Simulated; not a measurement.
# CuInTe2 at 2 levels of theory: results, times and hardware

The system is a crystal of composition CuInTe2. A run at the HSE06 level (4 atoms, 4×4×4 k mesh) needed 97 s, on 4 threads of an Arm Neoverse N1. Every run below took under five minutes.

Cell: 4 atoms, space group R3m, edges of 7.681 Å, angles of 33.2°, 30.30 Å³ per atom. Single points with forces and stress, run with an electronic-structure code. Settings: no spin polarisation. Each one ran with 4 threads of an Arm Neoverse N1.
- r²SCAN (plane waves to 500 eV with PAW; 6×6×6 mesh): 14 s; no gap, pressure 0.0 GPa, largest force 0.003 eV/Å
- HSE06 (plane waves to 420 eV with PAW; 4×4×4 mesh): 97 s; no gap, pressure 0.4 GPa, largest force 0.253 eV/Å

No cost ratio is given, since the runs differ in settings.

The HSE06 run was launched with `dft run input.yaml --threads 4 --pin off --max-ram 3686MiB --backend cpu --events-out ev --progress --plain --runs-dir out`.

Each time is the wall time of a single run on a host shared with other jobs, which makes it rough. The times of the program are those of a development build of December 2026. Results belong to these settings; their convergence is not shown here.
